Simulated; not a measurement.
What PBE and CCSD(T) cost for C3H7Cl2In

C3H7Cl2In has 13 atoms, and is taken here as neutral and with spin multiplicity 1. A run at the CCSD(T)/def2-SVP level (139 basis functions) took 8.5 s, on one NVIDIA H100 GPU and 2 threads of an AMD EPYC 7R13 (Zen 3), building on an earlier run. Every run below took under a minute.

Neighbour distances: In–Cl 2.36 Å, In–C 2.16 Å, C–C 1.53 Å, C–H 1.10 Å. Single points, run with an electronic-structure code. Settings: no search from other starts; core potential; started from an earlier run.

Method     Basis                      Energy (hartree)  Correlation energy (hartree)  HOMO–LUMO gap (eV)  Dipole (D)  Wall time  Hardware                                            Notes
PBE-D4     def2-TZVP (259 functions)  −1228.71349       –                             4.33                –           3.9 s      2 threads, AMD EPYC 7R13 (Zen 3)
revPBE-D4  def2-TZVP (259 functions)  −1229.12107       –                             4.39                –           4.1 s      2 threads, AMD EPYC 7R13 (Zen 3)
r²SCAN-D4  def2-TZVP (259 functions)  −1229.18717       –                             4.81                –           8.0 s      2 threads, AMD EPYC 7R13 (Zen 3)
HSE06-D4   def2-TZVP (259 functions)  −1228.78341       –                             5.62                –           8.0 s      2 threads, AMD EPYC 7R13 (Zen 3)
PBE0-D4    def2-TZVP (259 functions)  −1228.80800       –                             6.37                4.49        12 s       2 threads, AMD EPYC 7R13 (Zen 3)                    also forces
PBE-QIDH   def2-TZVP (259 functions)  −1228.40469       –                             –                   –           13 s       2 threads, AMD EPYC 7R13 (Zen 3)                    17 frozen orbitals
MP2        def2-TZVP (259 functions)  −1227.22887       −1.15692                      –                   –           7.5 s      2 threads, AMD EPYC 7R13 (Zen 3)                    17 frozen orbitals
RPA@PBE    def2-TZVP (259 functions)  −1227.84850       −1.85207                      –                   –           11 s       2 threads, AMD EPYC 7R13 (Zen 3)                    17 frozen orbitals
CCSD(T)    def2-SVP (139 functions)   −1226.49508       −0.87028                      –                   –           8.5 s      1 × NVIDIA H100 + 2 threads, AMD EPYC 7R13 (Zen 3)  17 frozen orbitals

No ratio to PBE-D4/def2-TZVP is drawn for the higher levels, because of different hardware or settings or a start from an earlier run.

The CCSD(T)/def2-SVP run was launched with:
    dft run in.yaml --threads 2 --pin off --events-out ev --progress --plain --max-ram 32768MiB --backend cuda --devices 0, --max-vram 18GiB

Each time is the wall time of a single run on a host shared with other jobs, which makes it rough. Other jobs may have used the GPU too. The times of the program are those of a development build of December 2026. Results belong to these settings; their convergence is not shown here.
